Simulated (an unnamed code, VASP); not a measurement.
How long does G₀W₀@PBE take for MgBeTe2?

The system is a crystal of composition MgBeTe2. A run at the G₀W₀@PBE level (4 atoms, 6×6×2 k mesh) finished in 13 min in the unnamed code, on 2 threads of an Arm Neoverse V1.

Cell: 4 atoms, space group P3m1, edges of 4.248, 4.248 and 7.174 Å, angles of 90°, 90° and 120°, 28.02 Å³ per atom. Single points, run with the unnamed code. Settings: no spin polarisation.

Method    Basis        k mesh   Gap (eV)  Pressure (GPa)  Largest force (eV/Å)  Wall time  Hardware                    Notes
PBE       PAW, 420 eV  12×12×4  2.17      0.5             0.101                 13 s       2 threads, Arm Neoverse V1  also forces, stress and bands on a path
r²SCAN    PAW, 500 eV  6×6×4    2.70      0.0             0.000                 9.6 s      2 threads, Arm Neoverse V1  also forces and stress
HSE06     PAW, 420 eV  6×6×2    2.99      −0.4            0.071                 54 s       4 threads, Arm Neoverse V1  also forces, stress and bands on a path
G₀W₀@PBE  PAW, 420 eV  6×6×2    3.27      –               –                     13 min     2 threads, Arm Neoverse V1  421 empty bands; screening to 140 eV; contour deformation

No ratio to PBE is drawn for r²SCAN, HSE06 or G₀W₀@PBE, since the runs differ in hardware or settings. The 3.27 eV of G₀W₀@PBE is a quasiparticle gap; its starting point has 2.17 eV.

Another cell: 4 atoms, space group P3m1, edges of 4.222, 4.222 and 7.131 Å, angles of 90°, 90° and 120°, 27.52 Å³ per atom. Single points with forces and stress, computed with VASP 6.6.1. Settings: plane waves to 520 eV with PAW (Be, Mg, Te); no spin polarisation. Each run used 1 MPI rank on an Intel Xeon Platinum 8488C (Sapphire Rapids).

Method  k mesh   Gap (eV)  Pressure (GPa)  Largest force (eV/Å)  Notes
PBE     12×12×4  2.21      1.3             0.092
r²SCAN  12×12×4  2.65      0.8             0.025
HSE06   6×6×4    2.95      0.3             0.072                 also fields on a grid

The gap is 0.44 eV wider with r²SCAN than with PBE.

The G₀W₀@PBE run was launched with:
    dft run input.yaml --threads 2 --pin off --max-ram 3686MiB --backend cpu --events-out ev --progress --plain --runs-dir out

Each time is the wall time of a single run on a shared host, where other jobs can slow it. The times of the unnamed code are those of a development build of December 2026. Gaps are read on the k mesh, which can miss the band edges. Results belong to these settings; their convergence is not shown here.
